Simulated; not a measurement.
# CH3AuS: results and run times by method

CH3AuS (SMILES C=[S+][AuH-]) has 6 atoms, and is taken here as neutral and with spin multiplicity 1. A run at the CCSD(T)/def2-TZVP level (126 basis functions) took 45 s, on 1 thread of an Intel Xeon at 2.5 GHz (Skylake/Cascade Lake).

Neighbour distances: Au–S 2.45 Å, C–S 1.62 Å, Au–H 1.59 Å, C–H 1.10 Å. Single point, computed with an electronic-structure code. Settings: def2-TZVP (126 functions); core potential. CCSD(T) (6 frozen orbitals) took 45 s on 1 thread of an Intel Xeon at 2.5 GHz (Skylake/Cascade Lake). Result: energy −572.73870 hartree, correlation energy −0.80827 hartree.

Another geometry was used too. Neighbour distances: Au–S 2.38 Å, C–S 1.62 Å, Au–H 1.45 Å, C–H 1.08 Å. Single point, run with an electronic-structure code. Settings: def2-SVP (79 functions); no search from other starts; core potential. r²SCAN-D4 took 5.1 s on 1 thread of an Intel Xeon at 2.5 GHz (Skylake/Cascade Lake). Result: energy −573.65773 hartree.

The CCSD(T)/def2-TZVP run was launched with `dft run input.yaml --threads 1 --pin off --max-ram 2610MiB --events-out events.jsonl --progress --plain --runs-dir runs`.

Each time is the wall time of a single run on a host shared with other jobs, which makes it rough. The program was a development build of December 2026, and later builds may differ in speed. Unless noted, its times include a search for a lower state from other starts. Results belong to these settings; their convergence is not shown here.
